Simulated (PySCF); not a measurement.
# C3H4AlN: results and run times by method

C3H4AlN has 9 atoms, and is taken here as neutral and with spin multiplicity 1. An NMR calculation at the PBE0/pcSseg-2 level (243 basis functions) took 34 s in PySCF, on 1 thread of an Arm Neoverse V2. Every run below took under a minute.

Neighbour distances include: Al–N 2.03 Å, C–N 1.16 Å, C–C 1.21 to 1.37 Å, Al–H 1.60 Å. TDDFT calculation with polarisability, computed with PySCF 2.14.0 (with in-house routines). Settings: def2-SVPD (136 functions); density fitting. CAM-B3LYP (6 singlets and 2 triplets) took 14 s on 1 thread of an Arm Neoverse V2. Result: lowest singlet excitation 4.30 eV, HOMO–LUMO gap 6.81 eV.

The geometry is the same as above. NMR calculation with field gradients and a triplet excitation, computed with PySCF 2.14.0 (with in-house routines). Settings: pcSseg-2 (243 functions); density fitting. PBE0 took 34 s on 1 thread of an Arm Neoverse V2. Result: mean C shielding 95.5 ppm, mean H shielding 27.69 ppm, HOMO–LUMO gap 4.40 eV.

Each time is the wall time of a single run on a shared host, where other jobs can slow it. The results hold for the settings shown, and need not be converged.
